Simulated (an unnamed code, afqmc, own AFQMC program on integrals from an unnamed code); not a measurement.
# Timings for C3H9CuOS: PBE, CCSD(T) and more

C3H9CuOS has 15 atoms, and is taken here as neutral and with spin multiplicity 1. A run at the CCSD(T)/def2-TZVPP level (356 basis functions) finished in 19 s in the unnamed code, on one NVIDIA H100 GPU and 1 thread of an AMD EPYC 7R13 (Zen 3).

Neighbour distances include: Cu–S 2.18 Å, Cu–O 1.78 Å, C–S 1.81 Å, C–O 1.37 Å. Single points, computed with the unnamed code. Hardware for each run: one NVIDIA H100 GPU and 1 thread of an AMD EPYC 7R13 (Zen 3).

| Method | Basis | Energy (hartree) | Correlation energy (hartree) | Wall time | Notes |
| --- | --- | --- | --- | --- | --- |
| PBE | def2-TZVP (260 functions) | −2233.12505 | – | 4.0 s | unrestricted |
| r²SCAN | def2-TZVP (260 functions) | −2233.63445 | – | 4.5 s | unrestricted |
| HF | def2-SVP (150 functions) | −2229.65267 | – | 1.5 s | unrestricted |
| B3LYP | def2-TZVP (260 functions) | −2233.85861 | – | 5.5 s | unrestricted |
| PBE0 | def2-TZVP (260 functions) | −2233.16615 | – | 8.0 s | unrestricted |
| ωB97M-V | def2-TZVP (260 functions) | −2233.56541 | – | 13 s | unrestricted |
| B2PLYP | def2-TZVP (260 functions) | −2233.18114 | – | 7.0 s | 18 frozen orbitals; unrestricted |
| MP2 | def2-QZVPP (668 functions) | −2231.91692 | −1.60518 | 7.5 s | 18 frozen orbitals |
| CCSD(T) | def2-TZVPP (356 functions) | −2231.79112 | −1.54119 | 19 s | 18 frozen orbitals |

No ratio to PBE/def2-TZVP is drawn for the higher levels, because of different settings or searches for a lower state.

The geometry is the same as above. Single point, run with afqmc (an in-house AFQMC program). Settings: def2-SVP (150 functions); 44 correlated electrons; integrals made beforehand. AFQMC/CISD (phaseless, with the CISD trial state; statistical error 0.74 millihartree) result: energy −2230.80966 hartree.

Another geometry was used too. Neighbour distances include: Cu–S 2.13 Å, Cu–O 1.77 Å, C–S 1.82 Å, C–O 1.38 Å. Single points, computed with the unnamed code. Settings: def2-TZVP (260 functions); no search from other starts; started from an earlier run. Each run used 4 threads of an Arm Neoverse V1.

| Method | Energy (hartree) | Correlation energy (hartree) | HOMO–LUMO gap (eV) | Dipole (D) | Wall time | Notes |
| --- | --- | --- | --- | --- | --- | --- |
| PBE-D4 | −2233.13776 | – | 2.91 | 6.31 | 4.7 s | also forces |
| RPA@PBE | −2232.23491 | −2.10502 | – | – | 11 s | 18 frozen orbitals |

The CCSD(T)/def2-TZVPP run was launched with `dft run in.yaml --threads 1 --pin off --events-out ev --progress --plain --max-ram 16896MiB --backend cuda --devices 0, --max-vram 18GiB`.

Times are wall-clock times, each measured once on a host shared with other jobs, which makes it rough. Other jobs may have used the GPU too. The unnamed code was a development build of December 2026, and later builds may differ in speed. Unless noted, its times include a search for a lower state from other starts. Results belong to these settings; their convergence is not shown here.
